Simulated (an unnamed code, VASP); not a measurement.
# LiLaO2: results and run times by method

The system is a crystal of composition LiLaO2. A run at the G₀W₀@PBE level (4 atoms, 4×4×4 k mesh) finished in 8.7 min in VASP, with 1 MPI rank on an AMD EPYC (Zen 5).

Cell: 4 atoms, space group P4/mmm, edges of 3.557, 3.557 and 4.592 Å, angles of 90°, 14.53 Å³ per atom. Single points, computed with VASP 6.6.1. Settings: no spin polarisation.

| Method | Basis | k mesh | Gap (eV) | Pressure (GPa) | Wall time | Hardware | Notes |
| --- | --- | --- | --- | --- | --- | --- | --- |
| PBE | PAW (La, Li_sv, O), 750 eV | 6×6×4 | 1.41 | 0.9 | 43 s | 1 MPI rank, AMD EPYC (Zen 5) | also forces, stress and fields on a grid |
| r²SCAN | PAW (La, Li_sv, O), 830 eV | 6×6×4 | 1.78 | −0.6 | 4.4 min | 1 MPI rank, AMD EPYC (Zen 5) | also forces and stress |
| HF | PAW (La, Li_sv, O), 650 eV | 6×6×4 | 10.48 | 3.9 | 3.0 h | 1 MPI rank, AMD EPYC (Zen 5) | also forces, stress and fields on a grid |
| HSE06 | PAW (La, Li_sv, O), 650 eV | 4×4×4 | 2.65 | −1.4 | 33 min | 1 MPI rank, AMD EPYC (Zen 5) | also forces and stress |
| PBE0 | PAW (La, Li_sv, O), 650 eV | 6×6×4 | 3.41 | −1.4 | 94 min | 1 MPI rank, Intel Xeon | also forces and stress |
| G₀W₀@PBE | PAW (La_GW, Li_GW, O_GW), 500 eV | 4×4×4 | 2.32 | – | 8.7 min | 1 MPI rank, AMD EPYC (Zen 5) | 89 bands; screening to 150 eV; PRECFOCK = Fast |
| G₀W₀@r²SCAN | PAW (La_GW, Li_GW, O_GW), 500 eV | 4×4×4 | 2.52 | – | 11 min | 1 MPI rank, AMD EPYC (Zen 5) | 89 bands; screening to 150 eV; PRECFOCK = Fast |

No ratio to PBE is drawn for the higher levels, since the runs differ in hardware or settings. The 2.32 eV of G₀W₀@PBE is a quasiparticle gap; its starting point has 1.42 eV. The times of r²SCAN, HF, HSE06 and PBE0 include a first step with PBE, which took 60 s, 38 s, 22 s and 28 s. Of the 11 min for G₀W₀@r²SCAN, the GW step itself took 6.3 min.

The cell is the same as above. Single points with forces and stress, computed with the unnamed code. Settings: no spin polarisation.

| Method | Basis | k mesh | Gap (eV) | Pressure (GPa) | Notes |
| --- | --- | --- | --- | --- | --- |
| PBE | PAW, 420 eV | 8×8×6 | 1.41 | 1.2 | also bands on a path |
| r²SCAN | PAW, 500 eV | 6×6×4 | 1.76 | 0.0 |  |
| HSE06 | PAW, 420 eV | 4×4×4 | 2.64 | −1.0 | also bands on a path |

No ratio to PBE is drawn for r²SCAN or HSE06, since the runs differ in hardware or settings.

Starting cell: 4 atoms, space group P4/mmm, edges of 3.529, 3.529 and 4.566 Å, angles of 90°, 14.22 Å³ per atom. Relaxation of cell and atoms, computed with the unnamed code. Settings: plane waves to 500 eV with PAW; a 6×6×6 k mesh; no spin polarisation. r²SCAN+rVV10 result: relaxed volume 14.40 Å³/atom, gap 1.69 eV.

Each step of the G₀W₀@PBE run was launched with `mpirun -np 1 vasp_std > vasp.out`.

Each time is the wall time of a single run on a shared host, where other jobs can slow it. Gaps are read on the k mesh, which can miss the band edges. Results belong to these settings; their convergence is not shown here.
